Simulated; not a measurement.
# Zn5O2Cl6: results and run times by method

Zn5O2Cl6 has 13 atoms, and is taken here as neutral and with spin multiplicity 3, which need not be its ground state. A run at the PBE0-D4/def2-SVP level (291 basis functions) took 3.1 min, on 6 threads of an Intel Xeon at 2.5 GHz. Every run below took under five minutes.

Neighbour distances: Zn–Zn 2.91 to 2.92 Å, Zn–Cl 2.12 to 2.47 Å, Zn–O 1.84 to 1.90 Å. Single points, computed with an electronic-structure code. Settings: def2-SVP (291 functions); unrestricted; no search from other starts. Each run used 6 threads of an Intel Xeon at 2.5 GHz.
- PBE-D4 (started from an earlier run): 60 s; energy −11804.11412 hartree
- r²SCAN-D4 (started from an earlier run): 3.5 min; energy −11806.47226 hartree
- PBE0-D4: 3.1 min; energy −11804.44839 hartree

No ratio to PBE-D4 is drawn for r²SCAN-D4 or PBE0-D4, because of different settings or a start from an earlier run.

The PBE0-D4 run was launched with `dft run in.yaml --threads 6 --pin off --events-out ev --progress --plain --max-ram 7833MiB`.

Each time is the wall time of a single run on a shared host, where other jobs can slow it. The times of the program are those of a development build of December 2026. Results belong to these settings; their convergence is not shown here.
